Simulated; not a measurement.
# How long does CCSD(T) take for CH5B2F?

CH5B2F (SMILES CBBF) has 9 atoms, and is taken here as neutral and with spin multiplicity 1. A run at the CCSD(T)/def2-TZVPP level (194 basis functions) took 40 s, on 2 threads of an Arm Neoverse V2.

Neighbour distances include: B–F 1.33 Å, B–C 1.56 Å, B–B 1.68 Å, C–H 1.09 to 1.10 Å. Single points, computed with an electronic-structure code. Each one ran with 2 threads of an Arm Neoverse V2.

| Method | Basis | Energy (hartree) | Correlation energy (hartree) | HOMO–LUMO gap (eV) | Dipole (D) | Wall time | Notes |
| --- | --- | --- | --- | --- | --- | --- | --- |
| LDA | def2-TZVPP (194 functions) | −189.13382 | – | 3.66 | – | 0.85 s |  |
| revPBE-D4 | def2-TZVPP (194 functions) | −190.69827 | – | 3.96 | – | 1.4 s |  |
| B97M-V | def2-TZVPP (194 functions) | −190.73642 | – | 4.55 | – | 7.0 s |  |
| r²SCAN-D4 | def2-TZVPP (194 functions) | −190.64312 | – | 4.54 | 1.35 | 3.2 s | also forces |
| HSE06-D4 | def2-TZVPP (194 functions) | −190.51837 | – | 5.51 | – | 2.0 s |  |
| LC-ωPBE | def2-TZVPP (194 functions) | −190.62578 | – | 11.45 | – | 1.8 s |  |
| PBE0-D4 | def2-TZVPP (194 functions) | −190.52930 | – | 6.31 | – | 1.8 s |  |
| B2PLYP | def2-TZVPP (194 functions) | −190.60266 | – | – | – | 3.2 s | 4 frozen orbitals |
| MP2 | def2-QZVPP (378 functions) | −190.36485 | −0.66710 | – | – | 12 s | 4 frozen orbitals |
| RPA@PBE | def2-TZVPP (194 functions) | −190.69296 | −1.04506 | – | – | 3.3 s | 4 frozen orbitals |
| CCSD(T) | def2-TZVPP (194 functions) | −190.36762 | −0.67869 | – | – | 40 s | 4 frozen orbitals |

On like hardware and at like settings, B2PLYP/def2-TZVPP took about 2.2 times as long as revPBE-D4/def2-TZVPP, RPA@PBE/def2-TZVPP about 2.3 times and CCSD(T)/def2-TZVPP about 28 times. No ratio to revPBE-D4/def2-TZVPP is drawn for r²SCAN-D4/def2-TZVPP or MP2/def2-QZVPP, since the runs differ in settings.

The CCSD(T)/def2-TZVPP run was launched with `dft run in.yaml --threads 2 --pin off --events-out ev --progress --plain --max-ram 4352MiB`.

Each time is the wall time of a single run on a host shared with other jobs, which makes it rough. The program was a development build of December 2026, and later builds may differ in speed. Unless noted, its times include a search for a lower state from other starts. The results hold for the settings shown, and need not be converged.
